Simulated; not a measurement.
# The cost of calculations on CS2

CS2 (SMILES [C-]1=[S+]S1) has 3 atoms, and is taken here as neutral and with spin multiplicity 1. A run at the CCSD(T)/def2-TZVPP level (115 basis functions) took 6.9 s, on 1 thread of an Arm Neoverse V2. Every run below took under ten seconds.

Neighbour distances: S–S 2.12 Å, C–S 1.70 Å. Single points, run with an electronic-structure code. Hardware for each run: 1 thread of an Arm Neoverse V2.

| Method | Basis | Energy (hartree) | Wall time | Notes |
| --- | --- | --- | --- | --- |
| r²SCAN-D4 | def2-SVP (50 functions) | −834.01272 | 0.84 s | no search from other starts |
| HF | STO-3G (23 functions) | −823.61055 | 0.08 s |  |

No ratio is drawn from the two times, since the runs differ in settings.

Another geometry was used too. Neighbour distances: S–S 2.13 Å, C–S 1.73 Å. Single point, computed with an electronic-structure code. Settings: def2-TZVPP (115 functions). CCSD(T) (11 frozen orbitals) took 6.9 s on 1 thread of an Arm Neoverse V2. Result: energy −833.38929 hartree, correlation energy −0.54269 hartree.

The CCSD(T)/def2-TZVPP run was launched with `dft run input.yaml --threads 1 --pin off --max-ram 2610MiB --events-out events.jsonl --progress --plain --runs-dir runs`.

Times are wall-clock times, each measured once on a shared host, where other jobs can slow it. The times of the program are those of a development build of December 2026. Unless noted, its times include a search for a lower state from other starts. Results belong to these settings; their convergence is not shown here.
